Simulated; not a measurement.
# The cost of calculations on C2H7NSi2

C2H7NSi2 (SMILES [SiH3]C1=CN1[SiH3]) has 12 atoms, and is taken here as neutral and with spin multiplicity 1. A run at the CCSD(T)/def2-TZVPP level (275 basis functions) needed 2.9 min, on 4 threads of an Arm Neoverse V2. Every run below took under five minutes.

Neighbour distances include: Si–N 1.75 Å, Si–C 1.82 Å, C–N 1.42 to 1.61 Å, C–C 1.28 Å. Single points, computed with an electronic-structure code. Each one ran with 4 threads of an Arm Neoverse V2.

| Method | Basis | Energy (hartree) | Correlation energy (hartree) | HOMO–LUMO gap (eV) | Dipole (D) | Wall time | Notes |
| --- | --- | --- | --- | --- | --- | --- | --- |
| PBE-D4 | def2-TZVPP (275 functions) | −713.63864 | – | 2.71 | 1.50 | 2.9 s | also forces |
| r²SCAN-D4 | def2-TZVPP (275 functions) | −713.97305 | – | 3.05 | 1.55 | 5.0 s | also forces |
| PBE0-D4 | def2-TZVPP (275 functions) | −713.70273 | – | 4.84 | – | 3.4 s |  |
| ωB97M-V | def2-TZVPP (275 functions) | −713.99823 | – | 9.14 | 1.66 | 14 s | also forces |
| ωB97X-V | def2-TZVPP (275 functions) | −713.97223 | – | 9.35 | – | 9.0 s |  |
| B2PLYP | def2-TZVPP (275 functions) | −713.74742 | – | – | – | 7.0 s | 13 frozen orbitals |
| MP2 | def2-QZVPP (521 functions) | −712.91957 | −0.82242 | – | – | 28 s | 13 frozen orbitals |
| CCSD(T) | def2-TZVPP (275 functions) | −712.92887 | −0.85627 | – | – | 2.9 min | 13 frozen orbitals |

On like hardware and at like settings, r²SCAN-D4/def2-TZVPP took about 1.8 times as long as PBE-D4/def2-TZVPP, and ωB97M-V/def2-TZVPP about 4.7 times. No ratio to PBE-D4/def2-TZVPP is drawn for the other higher levels, since the runs differ in settings.

The CCSD(T)/def2-TZVPP run was launched with `dft run in.yaml --threads 4 --pin off --events-out ev --progress --plain --max-ram 10444MiB`.

Times are wall-clock times, each measured once on a shared host, where other jobs can slow it. The program was a development build of December 2026, and later builds may differ in speed. Unless noted, its times include a search for a lower state from other starts. Results belong to these settings; their convergence is not shown here.
